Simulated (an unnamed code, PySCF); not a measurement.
# The cost of calculations on C4H7

C4H7 (SMILES C[C]=CC) has 11 atoms, and is taken here as neutral and with spin multiplicity 2. A run at the PBE0-D3(BJ)/def2-TZVP level (166 basis functions) finished in 14 s in PySCF, on 1 thread of an Arm Neoverse N1.

Neighbour distances: C–C 1.32 to 1.50 Å, C–H 1.10 to 1.11 Å. Single points, computed with PySCF 2.14.0 (with in-house routines). Settings: def2-TZVP (166 functions); unrestricted; density fitting. Each run used 1 thread of an Arm Neoverse N1.
- LDA: 14 s; energy −155.10700 hartree, dipole 0.74 D
- OPBE: 20 s; energy −156.53440 hartree, dipole 0.63 D
- PBE0-D3(BJ): 14 s; energy −156.40771 hartree, dipole 0.66 D

On like hardware and at like settings, PBE0-D3(BJ) took about as long as LDA.

Another geometry was used too. Neighbour distances: C–C 1.29 to 1.52 Å, C–H 1.09 Å. Single point, run with the unnamed code. Settings: def2-SVP (91 functions); unrestricted; no search from other starts. r²SCAN-D4 result: energy −156.32539 hartree.

The r²SCAN-D4/def2-SVP run was launched with `dft run input.yaml --threads 2 --pin off --max-ram 4350MiB --events-out events.jsonl --progress --plain --runs-dir runs`.

Times are wall-clock times, each measured once on a shared host, where other jobs can slow it. The results hold for the settings shown, and need not be converged.
